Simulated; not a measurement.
# How long does r²SCAN take for C2HBSi?

C2HBSi (SMILES [Si]B1[C][CH]1) has 5 atoms, and is taken here as neutral and with spin multiplicity 3, which need not be its ground state. A run at the r²SCAN-D4/def2-SVP level (65 basis functions) took 5.4 s, on 1 thread of an Intel Xeon at 2.5 GHz (Skylake/Cascade Lake).

Neighbour distances: B–Si 1.88 Å, C–C 1.30 Å, B–C 1.53 to 1.60 Å, C–H 1.07 Å. Single points, computed with an electronic-structure code. Settings: unrestricted. Hardware for each run: 1 thread of an Intel Xeon at 2.5 GHz (Skylake/Cascade Lake).

| Method | Basis | Energy (hartree) | Wall time | Notes |
| --- | --- | --- | --- | --- |
| r²SCAN-D4 | def2-SVP (65 functions) | −390.68478 | 5.4 s | no search from other starts |
| HF | STO-3G (25 functions) | −385.12262 | 1.9 s |  |

No cost ratio is given, since the runs differ in settings.

The r²SCAN-D4/def2-SVP run was launched with `dft run input.yaml --threads 1 --pin off --max-ram 2610MiB --events-out events.jsonl --progress --plain --runs-dir runs`.

Times are wall-clock times, each measured once on a host shared with other jobs, which makes it rough. The times of the program are those of a development build of December 2026. Unless noted, its times include a search for a lower state from other starts. Results belong to these settings; their convergence is not shown here.
